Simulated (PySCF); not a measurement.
# The cost of calculations on C6H8FN

C6H8FN (SMILES [H]N=CC1C(F)C12CC2) has 16 atoms, and is taken here as neutral and with spin multiplicity 1. An NMR calculation at the PBE0/pcSseg-1 level (176 basis functions) took 25 s in PySCF, on 1 thread of an Intel Xeon Platinum 8488C (Sapphire Rapids). Every run below took under a minute.

Neighbour distances include: C–F 1.36 Å, C–N 1.26 Å, C–C 1.47 to 1.52 Å, N–H 1.02 Å. NMR calculations, computed with PySCF 2.14.0 (with in-house routines). Settings: pcSseg-1 (176 functions); density fitting. Each one ran with 1 thread of an Intel Xeon Platinum 8488C (Sapphire Rapids).
- PBE0 (also field gradients): 25 s; mean C shielding 131.4 ppm, mean H shielding 27.93 ppm, HOMO–LUMO gap 7.28 eV
- ωB97X: 35 s; mean C shielding 135.1 ppm, mean H shielding 28.08 ppm, HOMO–LUMO gap 12.04 eV

No ratio is drawn from the two times, since the runs differ in settings.

Each time is the wall time of a single run on a shared host, where other jobs can slow it. Results belong to these settings; their convergence is not shown here.
